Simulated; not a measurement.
# How long does HSE06 take for Zr7O16?

The system is a supercell of composition Zr7O16 with a charge of −1 per cell. A run at the HSE06 level (23 atoms, 1×1×1 shifted k mesh) finished in 51 s, on one NVIDIA H100 GPU and 2 threads of an AMD EPYC 7R13 (Zen 3), building on an earlier run. Every run below took under a minute.

Cell: 23 atoms, edges of 7.358 Å, angles of 121°, 121° and 88.2°, 12.05 Å³ per atom. Single points with forces, computed with an electronic-structure code. Settings: a 1×1×1 shifted k mesh; spin-polarised; total moment held. Each run used one NVIDIA H100 GPU and 2 threads of an AMD EPYC 7R13 (Zen 3).

| Method | Basis | Gap (eV) | Largest force (eV/Å) | Net moment (μB) | Wall time | Notes |
| --- | --- | --- | --- | --- | --- | --- |
| PBE | PAW (an earlier set), 550 eV | 0.22 | 0.021 | 3.00 | 8.7 s |  |
| r²SCAN | PAW (an earlier set), 500 eV | 0.23 | 0.414 | 3.00 | 7.8 s |  |
| HSE06 | PAW (an earlier set), 420 eV | 0.67 | 1.253 | 3.00 | 51 s | started from an earlier run; also populations, field gradients and analysis of states |

No ratio to PBE is drawn for r²SCAN or HSE06, since the runs differ in settings. At one k point in this cell, the results of HSE06 may be off.

Each time is the wall time of a single run on a host shared with other jobs, which makes it rough. Other jobs may have used the GPU too. The program was a development build of December 2026, and later builds may differ in speed. With spin, its times can include a search for a lower state. Gaps lie between the cell's highest filled and lowest empty level on the k mesh. The 1×1×1 mesh is coarse, and a denser one would cost more. Results belong to these settings; their convergence is not shown here.
